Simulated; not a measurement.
# How long does HSE06 take for CdSnF6?

The system is a crystal of composition CdSnF6. A run at the HSE06 level (8 atoms, 4×4×4 k mesh) needed 4.0 min, on 2 threads of an Arm Neoverse V1. Every run below took under five minutes.

Cell: 8 atoms, space group R-3, edges of 5.809 Å, angles of 55.7°, 15.60 Å³ per atom. Single points with forces, stress, DOS, Bader charges, populations and fields on a grid, run with an electronic-structure code. Settings: plane waves to 420 eV with PAW (an earlier set); no spin polarisation. Each one ran with 2 threads of an Arm Neoverse V1.
- PBEsol (6×6×6 mesh; also bands on a path): 46 s; gap 3.94 eV, pressure 0.0 GPa, largest force 0.002 eV/Å
- HSE06 (4×4×4 mesh; also bands on a path): 4.0 min; gap 6.15 eV, pressure −0.3 GPa, largest force 0.338 eV/Å
- PBE0 (4×4×4 mesh): 1.8 min; gap 6.91 eV, pressure −0.3 GPa, largest force 0.336 eV/Å

No ratio to PBEsol is drawn for HSE06 or PBE0, since the runs differ in settings.

The HSE06 run was launched with `dft run input.yaml --threads 2 --pin off --max-ram 5632MiB --backend cpu --events-out ev --progress --plain --runs-dir out`.

Each time is the wall time of a single run on a shared host, where other jobs can slow it. The times of the program are those of a development build of December 2026. Gaps are read on the k mesh, which can miss the band edges. Results belong to these settings; their convergence is not shown here.
